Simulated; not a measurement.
# Mo27CH4O at 3 levels of theory: results, times and hardware

The system is a slab of composition Mo27CH4O. A run at the r²SCAN+rVV10 level (33 atoms, 3×3×1 k mesh) took 2.0 min, on 8 threads of an Intel Xeon Platinum 8488C (Sapphire Rapids). Every run below took under five minutes.

Cell: 33 atoms, edges of 9.450, 8.184 and 20.955 Å, angles of 90°, 90° and 54.7°. Single points with forces, run with an electronic-structure code. Settings: a 3×3×1 k mesh; no spin polarisation. Each run used 8 threads of an Intel Xeon Platinum 8488C (Sapphire Rapids).

| Method | Basis | Gap (eV) | Largest force (eV/Å) | Wall time |
| --- | --- | --- | --- | --- |
| PBEsol | PAW, 420 eV | none | 0.975 | 26 s |
| revPBE-D3(BJ) | PAW, 420 eV | none | 0.912 | 25 s |
| r²SCAN+rVV10 | PAW, 500 eV | none | 0.939 | 2.0 min |

No ratio to PBEsol is drawn for r²SCAN+rVV10, since the runs differ in settings. The forces show that the atoms are well away from equilibrium.

The r²SCAN+rVV10 run was launched with `dft run input.yaml --threads 8 --pin off --max-ram 15360MiB --backend cpu --events-out ev --progress --plain --runs-dir out`.

Times are wall-clock times, each measured once on a shared host, where other jobs can slow it. The times of the program are those of a development build of December 2026. Results belong to these settings; their convergence is not shown here.
